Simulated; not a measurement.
# The cost of calculations on C3H7ClO2Si2

C3H7ClO2Si2 (SMILES O[SiH]1CC(=CCl)[SiH2]O1) has 15 atoms, and is taken here as neutral and with spin multiplicity 1. A run at the CCSD(T)/def2-SVP level (159 basis functions) needed 51 s, on 4 threads of an Arm Neoverse V1. Every run below took under a minute.

Neighbour distances include: C–Cl 1.75 Å, Si–O 1.66 to 1.69 Å, Si–C 1.90 Å, C–C 1.34 to 1.53 Å. Single points, computed with an electronic-structure code. Each run used 4 threads of an Arm Neoverse V1.

| Method | Basis | Energy (hartree) | Correlation energy (hartree) | Wall time | Notes |
| --- | --- | --- | --- | --- | --- |
| MP2 | def2-TZVPP (379 functions) | −1306.43844 | −1.38128 | 17 s | 20 frozen orbitals |
| CCSD(T) | def2-SVP (159 functions) | −1305.54732 | −1.18767 | 51 s | 20 frozen orbitals |

No cost ratio is given, since the runs differ in settings.

Another geometry was used too. Neighbour distances include: C–Cl 1.72 Å, Si–O 1.62 to 1.64 Å, Si–C 1.89 to 1.90 Å, C–C 1.32 to 1.51 Å. Single point, computed with an electronic-structure code. Settings: def2-SVP (159 functions); no search from other starts. r²SCAN-D4 took 2.8 s on 4 threads of an Arm Neoverse V1. Result: energy −1307.52533 hartree.

The CCSD(T)/def2-SVP run was launched with `dft run input.yaml --threads 4 --pin off --max-ram 7830MiB --events-out events.jsonl --progress --plain --runs-dir runs`.

Times are wall-clock times, each measured once on a host shared with other jobs, which makes it rough. The times of the program are those of a development build of December 2026. Unless noted, its times include a search for a lower state from other starts. Results belong to these settings; their convergence is not shown here.
